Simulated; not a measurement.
# How long does BHLYP take for AlH4O2F?

AlH4O2F has 8 atoms, and is taken here as neutral and with spin multiplicity 1. A geometry optimisation at the BHLYP/def2-SVP level (80 basis functions) took 40 s, on 1 thread of an Arm Neoverse V1. Every run below took under a minute.

Neighbour distances at the start: Al–O 1.68 Å, Al–H 1.57 Å, F–H 0.92 Å, O–H 0.95 Å. No bond of normal length joins AlH3O2 and HF, which come within 1.86 Å. Geometry optimisation, computed with an electronic-structure code. Settings: def2-SVP (80 functions). BHLYP took 40 s on 1 thread of an Arm Neoverse V1. Result: energy −494.84683 hartree, dipole 4.06 D.

Neighbour distances at the start: Al–O 1.74 Å, Al–H 1.58 Å, F–H 0.94 Å, O–H 0.97 Å. No bond of normal length joins AlH3O2 and HF, which come within 1.86 Å. Geometry optimisation, run with an electronic-structure code. Settings: cc-pVDZ (80 functions). PBE took 19 s on 1 thread of an Arm Neoverse V1. Result: energy −494.83539 hartree, dipole 1.75 D.

The BHLYP/def2-SVP run was launched with `dft run input.yaml --threads 1 --pin off --max-ram 2048MiB --backend cpu --events-out ev --progress --plain --runs-dir out`.

Times are wall-clock times, each measured once on a host shared with other jobs, which makes it rough. The program was a development build of December 2026, and later builds may differ in speed. Unless noted, its times include a search for a lower state from other starts. The results hold for the settings shown, and need not be converged.
